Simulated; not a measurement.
# How long does r²SCAN take for Be2Fe?

The system is a crystal of composition Be2Fe. A run at the r²SCAN level (6 atoms, 10×10×10 k mesh) needed 44 s, on 1 thread of an Arm Neoverse V1. Every run below took under a minute.

Cell: 6 atoms, space group Fd-3m, edges of 4.167 Å, angles of 60°, 8.53 Å³ per atom. Single points with forces, stress and populations, run with an electronic-structure code. Settings: spin-polarised. Each run used 1 thread of an Arm Neoverse V1.
- PBE (plane waves to 420 eV with PAW; 6×6×6 mesh): 6.0 s; no gap, pressure −0.2 GPa, net moment 3.39 μB
- r²SCAN (plane waves to 500 eV with PAW; 10×10×10 mesh): 44 s; no gap, pressure 2.3 GPa, net moment 4.24 μB

No cost ratio is given, since the runs differ in settings.

The r²SCAN run was launched with `dft run input.yaml --threads 1 --pin off --max-ram 2560MiB --backend cpu --events-out ev --progress --plain --runs-dir out`.

Times are wall-clock times, each measured once on a shared host, where other jobs can slow it. The times of the program are those of a development build of December 2026. With spin, its times can include a search for a lower state. Some runs may not have reached the lowest state. The results hold for the settings shown, and need not be converged.
